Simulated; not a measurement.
# The cost of calculations on BNH3SF

BNH3SF (SMILES [NH3+][B-](F)=S) has 7 atoms, and is taken here as neutral and with spin multiplicity 1. A run at the CCSD(T)/def2-TZVP level (148 basis functions) finished in 54 s, on 1 thread of an Arm Neoverse V1. Every run below took under a minute.

Neighbour distances: B–S 1.68 Å, B–F 1.35 Å, B–N 1.63 Å, N–H 1.02 Å. Single points, computed with an electronic-structure code. Hardware for each run: 1 thread of an Arm Neoverse V1.

| Method | Basis | Energy (hartree) | Correlation energy (hartree) | HOMO–LUMO gap (eV) | Dipole (D) | Wall time | Notes |
| --- | --- | --- | --- | --- | --- | --- | --- |
| PBE0 | def2-TZVPD (187 functions) | −579.29951 | – | 4.99 | 7.43 | 9.0 s | also forces |
| CCSD(T) | def2-TZVP (148 functions) | −578.82511 | −0.78834 | – | – | 54 s | 8 frozen orbitals |

No ratio is drawn from the two times, since the runs differ in settings.

Another geometry was used too. Neighbour distances: B–S 1.66 Å, B–F 1.33 Å, B–N 1.73 Å, N–H 1.02 Å. Single point, computed with an electronic-structure code. Settings: def2-SVP (75 functions); no search from other starts. r²SCAN-D4 took 1.8 s on 1 thread of an Arm Neoverse V1. Result: energy −579.16104 hartree.

The CCSD(T)/def2-TZVP run was launched with `dft run input.yaml --threads 1 --pin off --max-ram 2610MiB --events-out events.jsonl --progress --plain --runs-dir runs`.

Times are wall-clock times, each measured once on a shared host, where other jobs can slow it. The times of the program are those of a development build of December 2026. Unless noted, its times include a search for a lower state from other starts. Results belong to these settings; their convergence is not shown here.
